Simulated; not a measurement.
# How long does CCSD(T) take for CH7FGe?

CH7FGe has 10 atoms, and is taken here as neutral and with spin multiplicity 1. A run at the CCSD(T)/def2-TZVPP level (208 basis functions) needed 53 s, on 4 threads of an Arm Neoverse V2.

Neighbour distances: Ge–C 1.95 Å, Ge–H 1.54 to 1.56 Å, F–H 0.93 Å, C–H 1.09 Å. No bond of normal length joins CH6Ge and HF, which come within 1.72 Å. The geometry need not be a minimum. Single points, run with an electronic-structure code. Each one ran with 4 threads of an Arm Neoverse V2.

| Method | Basis | Energy (hartree) | Correlation energy (hartree) | HOMO–LUMO gap (eV) | Wall time | Notes |
| --- | --- | --- | --- | --- | --- | --- |
| BLYP-D4 | def2-TZVPP (208 functions) | −2219.24108 | – | – | 1.1 s |  |
| PBE-D4 | def2-TZVPP (208 functions) | −2218.74371 | – | – | 1.1 s |  |
| B97M-V | def2-TZVPP (208 functions) | −2218.79755 | – | – | 4.5 s |  |
| r²SCAN-D4 | def2-TZVPP (208 functions) | −2219.14095 | – | – | 2.1 s |  |
| HF | STO-3G (35 functions) | −2191.23209 | – | – | 0.10 s |  |
| B3LYP-D4 | def2-TZVPP (208 functions) | −2219.28676 | – | – | 1.2 s |  |
| PBE0-D4 | def2-TZVPP (208 functions) | −2218.81138 | – | 9.62 | 1.4 s |  |
| ωB97M-V | def2-TZVPP (208 functions) | −2219.03258 | – | – | 4.3 s |  |
| B2PLYP | def2-TZVPP (208 functions) | −2218.75354 | – | – | 2.5 s | 11 frozen orbitals |
| MP2 | def2-QZVPP (413 functions) | −2217.88265 | −1.03081 | – | 10 s | 11 frozen orbitals |
| RPA@PBE | def2-TZVPP (208 functions) | −2217.93611 | −1.18196 | – | 2.5 s | 11 frozen orbitals |
| CCSD(T) | def2-TZVPP (208 functions) | −2217.58609 | −0.78330 | – | 53 s | 11 frozen orbitals |

With matching settings and hardware, B2PLYP/def2-TZVPP took about 2.3 times as long as PBE-D4/def2-TZVPP, RPA@PBE/def2-TZVPP about 2.3 times and CCSD(T)/def2-TZVPP about 50 times. No ratio to PBE-D4/def2-TZVPP is drawn for MP2/def2-QZVPP, since the runs differ in settings.

The CCSD(T)/def2-TZVPP run was launched with `dft run in.yaml --threads 4 --pin off --events-out ev --progress --plain --max-ram 9574MiB`.

Times are wall-clock times, each measured once on a host shared with other jobs, which makes it rough. The program was a development build of December 2026, and later builds may differ in speed. Unless noted, its times include a search for a lower state from other starts. Results belong to these settings; their convergence is not shown here.
